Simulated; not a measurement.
# Mg5Cd: results and run times by method

The system is a crystal of composition Mg5Cd. A relaxation of cell and atoms at the r²SCAN level (6 atoms, 8×12×12 k mesh) took 20 min, on 1 thread of an Arm Neoverse V1.

Starting cell: 6 atoms, space group Amm2, edges of 5.114, 8.324 and 8.324 Å, angles of 21.8°, 90° and 90°, 21.95 Å³ per atom. Relaxations of cell and atoms, computed with an electronic-structure code. Settings: an 8×12×12 k mesh; no spin polarisation.

| Method | Basis | Relaxed volume (Å³/atom) | Gap (eV) | Wall time | Hardware |
| --- | --- | --- | --- | --- | --- |
| PBE | PAW, 420 eV | 22.45 | none | 57 s | 4 threads, Intel Xeon 6975P-C (Granite Rapids) |
| r²SCAN | PAW, 500 eV | 21.94 | none | 20 min | 1 thread, Arm Neoverse V1 |

No cost ratio is given, since the runs differ in hardware and settings.

The r²SCAN run was launched with `dft run input.yaml --threads 1 --pin off --max-ram 3072MiB --backend cpu --events-out ev --progress --plain --runs-dir out`.

Times are wall-clock times, each measured once on a shared host, where other jobs can slow it. The times of the program are those of a development build of December 2026. Results belong to these settings; their convergence is not shown here.
